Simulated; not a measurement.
# C3H7CuSe at 4 levels of theory: results, times and hardware

C3H7CuSe has 12 atoms, and is taken here with a charge of +1 and with spin multiplicity 2. A run at the CCSD(T)/def2-SVP level (140 basis functions) needed 1.9 min, on 4 threads of an Arm Neoverse V2, building on an earlier run. Every run below took under five minutes.

Neighbour distances include: Cu–Se 2.24 Å, C–Se 1.99 Å, Cu–C 2.04 Å, C–C 1.39 Å. Single points, run with an electronic-structure code. Settings: unrestricted; no search from other starts. Each one ran with 4 threads of an Arm Neoverse V2.

| Method | Basis | Energy (hartree) | Correlation energy (hartree) | Wall time | Notes |
| --- | --- | --- | --- | --- | --- |
| PBE-D4 | def2-TZVP (228 functions) | −4159.65019 | – | 6.0 s | started from an earlier run |
| r²SCAN-D4 | def2-TZVP (228 functions) | −4160.31539 | – | 15 s | started from an earlier run |
| PBE0-D4 | def2-TZVP (228 functions) | −4159.73481 | – | 12 s |  |
| CCSD(T) | def2-SVP (140 functions) | −4156.62221 | −1.00757 | 1.9 min | 21 frozen orbitals; started from an earlier run |

No ratio to PBE-D4/def2-TZVP is drawn for r²SCAN-D4/def2-TZVP, PBE0-D4/def2-TZVP or CCSD(T)/def2-SVP, because of different settings or a start from an earlier run.

The CCSD(T)/def2-SVP run was launched with `dft run in.yaml --threads 4 --pin off --events-out ev --progress --plain --max-ram 4787MiB`.

Times are wall-clock times, each measured once on a host shared with other jobs, which makes it rough. The program was a development build of December 2026, and later builds may differ in speed. Results belong to these settings; their convergence is not shown here.
